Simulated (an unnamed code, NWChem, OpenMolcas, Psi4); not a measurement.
The cost of calculations on Si2H4F2

Si2H4F2 (SMILES F[SiH2][SiH2]F) has 8 atoms, and is taken here as neutral and with spin multiplicity 1. A run at the CCSD(T)/def2-SVP level (84 basis functions) took 9.9 s in the unnamed code, on 1 thread of an Arm Neoverse N1.

Neighbour distances: Si–Si 2.35 Å, Si–F 1.63 Å, Si–H 1.49 Å. Single points, run with the unnamed code. Settings: def2-SVP (84 functions). Hardware for each run: 1 thread of an Arm Neoverse N1.

Method   Energy (hartree)  Correlation energy (hartree)  Wall time  Notes
PBE      −780.32483        –                             2.5 s
r²SCAN   −780.68650        –                             6.9 s
HF       −778.82605        –                             1.2 s
B3LYP    −780.86808        –                             3.9 s
PBE0-D4  −780.39149        –                             3.9 s
ωB97M-V  −780.72013        –                             21 s
B2PLYP   −780.42059        –                             6.0 s      12 frozen orbitals
MP2      −779.39021        −0.56416                      1.6 s      12 frozen orbitals
RPA@PBE  −779.69852        −0.91889                      5.4 s      12 frozen orbitals
CCSD(T)  −779.43980        −0.61375                      9.9 s      12 frozen orbitals

On like hardware and at like settings, B2PLYP took about 0.87 times as long as r²SCAN, MP2 about 0.24 times and RPA@PBE about 0.78 times. A ratio under one can come from fewer iterations or a quieter host. No ratio to r²SCAN is drawn for B3LYP or CCSD(T), since the runs differ in settings. MP2 gives 92 % of the correlation energy of CCSD(T).

Another geometry was used too. Neighbour distances: Si–Si 2.35 Å, Si–F 1.60 Å, Si–H 1.49 Å. Single points, computed with Psi4 1.11. Settings: 6-31G* (72 functions).

Method      Energy (hartree)  Correlation energy (hartree)  HOMO–LUMO gap (eV)  Dipole (D)  Hardware                                               Notes
PBE         −780.62071        –                             5.51                1.64        1 thread, AMD EPYC 7B13 (Zen 3)                        also forces
r²SCAN      −780.98753        –                             6.24                1.73        1 thread, Intel Xeon Platinum 8259CL (Cascade Lake)    also forces
HF          −779.14077        –                             14.02               2.14        1 thread, AMD EPYC 7B13 (Zen 3)                        also forces
ωB97M-V     −781.02647        –                             11.55               1.81        1 thread, Intel Xeon 6975P-C (Granite Rapids)
DSD-PBEP86  −780.18947        –                             –                   –           1 thread, Intel Xeon Platinum 8488C (Sapphire Rapids)  12 frozen orbitals; density fitting for correlation
MP2         −779.63698        −0.49621                      –                   –           1 thread, AMD EPYC 7B13 (Zen 3)                        12 frozen orbitals
MP3         −779.65450        −0.51373                      –                   –           1 thread, Intel Xeon Platinum 8488C (Sapphire Rapids)  12 frozen orbitals
CCSD(T)     −779.67872        −0.53795                      –                   –           1 thread, AMD EPYC 7B13 (Zen 3)                        12 frozen orbitals

MP2 gives 92 % of the correlation energy of CCSD(T).

The geometry is the same as just above. Single points, run with OpenMolcas 26.06. Settings: 6-31G* (72 functions). Each one ran with 1 thread of an AMD EPYC 7R43 (Zen 3).

Method   Energy (hartree)  Correlation energy (hartree)  HOMO–LUMO gap (eV)  Dipole (D)  Notes
PBE      −780.62071        –                             5.51                1.64        also forces
r²SCAN   −780.98757        –                             6.24                1.73        also forces
HF       −779.14077        –                             14.02               2.14        also forces
B3LYP    −781.16753        –                             7.29                1.80        also forces
B2PLYP   −780.70614        –                             –                   –           12 frozen orbitals
MP2      −779.63698        −0.49621                      –                   –           12 frozen orbitals
CCSD(T)  −779.67872        −0.53795                      –                   –           12 frozen orbitals

MP2 gives 92 % of the correlation energy of CCSD(T).

The geometry is the same as just above. Single points, run with NWChem 7.3.0.

Method   Basis                  Energy (hartree)  Correlation energy (hartree)  HOMO–LUMO gap (eV)  Dipole (D)  Hardware                                               Notes
PBE      6-31G* (72 functions)  −780.62071        –                             5.51                1.64        1 thread, Intel Xeon at 2.3 GHz                        also forces
MN12-L   pc-0 (52 functions)    −779.98477        –                             7.36                2.37        1 thread, Intel Xeon Platinum 8488C (Sapphire Rapids)  also forces
HF       6-31G* (72 functions)  −779.14077        –                             14.02               2.14        1 thread, Intel Xeon at 2.3 GHz                        also forces
B3LYP    6-31G* (72 functions)  −781.16753        –                             –                   1.80        1 thread, Intel Xeon at 2.3 GHz                        also forces
MP2      6-31G* (72 functions)  −779.63698        −0.49621                      –                   –           1 thread, Intel Xeon at 2.3 GHz                        12 frozen orbitals; also forces
CCSD(T)  6-31G* (72 functions)  −779.67872        −0.53795                      –                   –           1 thread, Intel Xeon at 2.3 GHz                        12 frozen orbitals

At the same numerical settings on the same kind of machine, B3LYP/6-31G* took about as long as PBE/6-31G*. No ratio to PBE/6-31G* is drawn for MN12-L/pc-0, MP2/6-31G* or CCSD(T)/6-31G*, since the runs differ in hardware or settings. MP2/6-31G* gives 92 % of the correlation energy of CCSD(T)/6-31G*.

The CCSD(T)/def2-SVP run was launched with:
    dft run job.yaml --threads 1 --pin off --max-ram 3480MiB --events-out events.jsonl --progress --plain --runs-dir runs

Times are wall-clock times, each measured once on a shared host, where other jobs can slow it. The times of the unnamed code are those of a development build of December 2026. Unless noted, its times include a search for a lower state from other starts. Results belong to these settings; their convergence is not shown here.
